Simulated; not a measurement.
HfZrV4 at 2 levels of theory: results, times and hardware

The system is a crystal of composition HfZrV4. A run at the r²SCAN level (6 atoms, 8×8×8 k mesh) finished in 30 s, on 1 thread of an Arm Neoverse V2. Every run below took under a minute.

Cell: 6 atoms, space group F-43m, edges of 5.187 Å, angles of 60°, 16.45 Å³ per atom. Single points with forces and stress, run with an electronic-structure code. Settings: an 8×8×8 k mesh; no spin polarisation. Each one ran with 1 thread of an Arm Neoverse V2.

Method  Basis        Gap (eV)  Pressure (GPa)  Largest force (eV/Å)  Wall time
PBE     PAW, 420 eV  none      −0.1            0.009                 12 s
r²SCAN  PAW, 500 eV  none      −1.5            0.017                 30 s

No cost ratio is given, since the runs differ in settings.

The r²SCAN run was launched with:
    dft run input.yaml --threads 1 --pin off --max-ram 2560MiB --backend cpu --events-out ev --progress --plain --runs-dir out

Times are wall-clock times, each measured once on a shared host, where other jobs can slow it. The program was a development build of December 2026, and later builds may differ in speed. Results belong to these settings; their convergence is not shown here.
